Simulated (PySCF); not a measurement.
# Timings for C7H9BO: KT3, PBE0 and more

C7H9BO (SMILES COBc1ccccc1) has 18 atoms, and is taken here as neutral and with spin multiplicity 1. An NMR calculation at the PBE0/def2-SVPD level (255 basis functions) took 39 s in PySCF, on 1 thread of an Arm Neoverse V2.

Neighbour distances include: C–O 1.40 Å, B–O 1.33 Å, C–C 1.38 to 1.40 Å, B–C 1.57 Å. NMR calculations, computed with PySCF 2.14.0 (with in-house routines). Settings: density fitting. Each run used 1 thread of an Arm Neoverse V2.
- KT3 (MINI, 54 functions; also field gradients and a triplet excitation): 10 s; mean C shielding 120.8 ppm, mean H shielding 24.12 ppm, HOMO–LUMO gap 4.60 eV
- PBE0 (def2-SVPD, 255 functions; continuum solvent, water): 39 s; mean C shielding 74.4 ppm, mean H shielding 25.16 ppm, HOMO–LUMO gap 6.18 eV
- ωB97X-D (pcseg-1, 171 functions): 26 s; mean C shielding 69.4 ppm, mean H shielding 25.49 ppm, HOMO–LUMO gap 9.68 eV

No ratio to KT3/MINI is drawn for PBE0/def2-SVPD or ωB97X-D/pcseg-1, since the runs differ in settings.

Each time is the wall time of a single run on a shared host, where other jobs can slow it. Results belong to these settings; their convergence is not shown here.
